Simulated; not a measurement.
# CH4KNSi: results and run times by method

CH4KNSi (SMILES [SiH2]=N[CH2][K]) has 8 atoms, and is taken here as neutral and with spin multiplicity 1. A run at the r²SCAN-D4/def2-SVP level (90 basis functions) needed 0.82 s, on 2 threads of an AMD EPYC 9R45 (Zen 5).

Neighbour distances include: K–C 2.91 Å, Si–N 1.62 Å, C–N 1.37 Å, Si–H 1.45 to 1.47 Å. Single points, run with an electronic-structure code. Each one ran with 2 threads of an AMD EPYC 9R45 (Zen 5).

| Method | Basis | Energy (hartree) | Wall time | Notes |
| --- | --- | --- | --- | --- |
| r²SCAN-D4 | def2-SVP (90 functions) | −984.24426 | 0.82 s | no search from other starts |
| HF | STO-3G (36 functions) | −971.99951 | 0.10 s |  |

No cost ratio is given, since the runs differ in settings.

The r²SCAN-D4/def2-SVP run was launched with `dft run input.yaml --threads 2 --pin off --max-ram 4350MiB --events-out events.jsonl --progress --plain --runs-dir runs`.

Times are wall-clock times, each measured once on a host shared with other jobs, which makes it rough. The program was a development build of December 2026, and later builds may differ in speed. Unless noted, its times include a search for a lower state from other starts. The results hold for the settings shown, and need not be converged.
